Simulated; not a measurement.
# Timings for GeNHO: r²SCAN, CCSD(T) and more

GeNHO (SMILES [NH+]1=[Ge-][O]1) has 4 atoms, and is taken here as neutral and with spin multiplicity 1. A run at the CCSD(T)/def2-TZVPP level (124 basis functions) finished in 29 s, on 1 thread of an AMD EPYC 7R43 (Zen 3). Every run below took under a minute.

Neighbour distances: Ge–O 1.79 Å, Ge–N 1.89 Å, N–O 1.50 Å, N–H 1.03 Å. Single points, run with an electronic-structure code. Each one ran with 1 thread of an AMD EPYC 7R43 (Zen 3).
- PBE0 (def2-TZVPD, 140 functions; also forces): 5.7 s; energy −2207.15799 hartree, HOMO–LUMO gap 4.31 eV, dipole 3.04 D
- CCSD(T) (def2-TZVPP, 124 functions; 11 frozen orbitals): 29 s; energy −2205.93167 hartree, correlation energy −0.71029 hartree

No ratio is drawn from the two times, since the runs differ in settings.

Another geometry was used too. Neighbour distances: Ge–O 1.74 Å, Ge–N 1.82 Å, N–O 1.49 Å, N–H 1.02 Å. Single point, run with an electronic-structure code. Settings: def2-SVP (65 functions); no search from other starts. r²SCAN-D4 took 1.1 s on 1 thread of an AMD EPYC 7R43 (Zen 3). Result: energy −2207.05766 hartree.

The CCSD(T)/def2-TZVPP run was launched with `dft run input.yaml --threads 1 --pin off --max-ram 2610MiB --events-out events.jsonl --progress --plain --runs-dir runs`.

Times are wall-clock times, each measured once on a shared host, where other jobs can slow it. The times of the program are those of a development build of December 2026. Unless noted, its times include a search for a lower state from other starts. Results belong to these settings; their convergence is not shown here.
